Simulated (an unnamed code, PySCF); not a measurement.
# What PBE and CCSDT(Q) cost for SiH4

SiH4 has 5 atoms, and is taken here as neutral and with spin multiplicity 1. A run at the CCSDT(Q)/cc-pVTZ level (90 basis functions) took 70 s in the unnamed code, on 1 thread of an Arm Neoverse V2.

Neighbour distances: Si–H 1.53 Å. No bond of normal length joins H, H and SiH2, which come within 1.02 Å. The geometry need not be a minimum. Single points, run with the unnamed code.

| Method | Basis | Energy (hartree) | Correlation energy (hartree) | Wall time | Hardware | Notes |
| --- | --- | --- | --- | --- | --- | --- |
| PBE | cc-pVTZ (90 functions) | −291.60377 | – | 2.8 s | 1 thread, Arm Neoverse V2 | unrestricted |
| r²SCAN | cc-pVTZ (90 functions) | −291.72786 | – | 7.0 s | 1 thread, Arm Neoverse V2 | unrestricted |
| HF | cc-pVTZ (90 functions) | −291.12103 | – | 0.81 s | 1 thread, Arm Neoverse V2 | unrestricted |
| B3LYP | cc-pVTZ (90 functions) | −291.79105 | – | 4.7 s | 1 thread, Arm Neoverse V2 | unrestricted |
| PBE0 | cc-pVTZ (90 functions) | −291.62869 | – | 3.9 s | 1 thread, Arm Neoverse V2 | unrestricted |
| ωB97M-V | cc-pVTZ (90 functions) | −291.71470 | – | 13 s | 1 thread, Arm Neoverse V2 | unrestricted |
| B2PLYP | cc-pVTZ (90 functions) | −291.62582 | – | 5.5 s | 1 thread, Arm Neoverse V2 | 5 frozen orbitals; unrestricted |
| MP2 | def2-SVPD (56 functions) | −291.14547 | −0.14307 | 0.15 s | 1 thread, Arm Neoverse V1 | no frozen orbitals; density fitting |
| RPA@PBE | cc-pVTZ (90 functions) | −291.42853 | −0.33946 | 3.4 s | 1 thread, Arm Neoverse V2 | 5 frozen orbitals; unrestricted |
| SC-NEVPT2(2,2) | 6-31G (21 functions) | −291.11696 | – | 0.21 s | 1 thread, Arm Neoverse V1 | frozen core |
| CCSD(T) | cc-pVTZ (90 functions) | −291.30288 | −0.18183 | 6.0 s | 1 thread, Arm Neoverse V2 | 5 frozen orbitals; unrestricted |
| CCSDT(Q) | cc-pVTZ (90 functions) | −291.30652 | −0.19912 | 70 s | 1 thread, Arm Neoverse V2 | 5 frozen orbitals |
| CCSDTQ | 6-31G (21 functions) | −291.14448 | −0.10520 | 3.5 s | 1 thread, Arm Neoverse V1 | 5 frozen orbitals |
| full CI | 6-31G (21 functions) | −291.14448 | – | 5.0 s | 1 thread, Arm Neoverse V1 | 5 frozen orbitals |

With matching settings and hardware, full CI/6-31G took about 1.4 times as long as CCSDTQ/6-31G. ⟨S²⟩ of the unrestricted determinant reaches 0.69, against 0.00 for a pure spin state. The T1 diagnostic reaches 0.092, so coupled cluster is less dependable here than usual.

Another geometry was used too. Neighbour distances: Si–H 1.48 Å. No bond of normal length joins SiH2, H and H, which come within 0.81 Å. Single points, run with PySCF 2.14.0 (with in-house routines). Hardware for each run: 1 thread of an Arm Neoverse V2.

| Method | Basis | Energy (hartree) | Correlation energy (hartree) | HOMO–LUMO gap (eV) | Dipole (D) | Notes |
| --- | --- | --- | --- | --- | --- | --- |
| HF | jun-cc-pV(T+d)Z (104 functions) | −291.14486 | – | 9.28 | 1.60 | density fitting |
| M06-2X | ma-def2-TZVP (65 functions) | −291.75045 | – | 6.40 | 1.33 | density fitting |
| MP2 | jun-cc-pV(T+d)Z (104 functions) | −291.29813 | −0.15326 | – | – | 5 frozen orbitals |
| CCSD(T) | jun-cc-pV(T+d)Z (104 functions) | −291.33521 | −0.19034 | – | – | 5 frozen orbitals |

No ratio to HF/jun-cc-pV(T+d)Z is drawn for M06-2X/ma-def2-TZVP, MP2/jun-cc-pV(T+d)Z or CCSD(T)/jun-cc-pV(T+d)Z, since the runs differ in settings. MP2/jun-cc-pV(T+d)Z gives 81 % of the correlation energy of CCSD(T)/jun-cc-pV(T+d)Z.

The CCSDT(Q)/cc-pVTZ run was launched with `dft run in.yaml --threads 1 --pin off --events-out ev --progress --plain --max-ram 2393MiB`.

Each time is the wall time of a single run on a host shared with other jobs, which makes it rough. The times of the unnamed code are those of a development build of December 2026. Unless noted, its times include a search for a lower state from other starts. The results hold for the settings shown, and need not be converged.
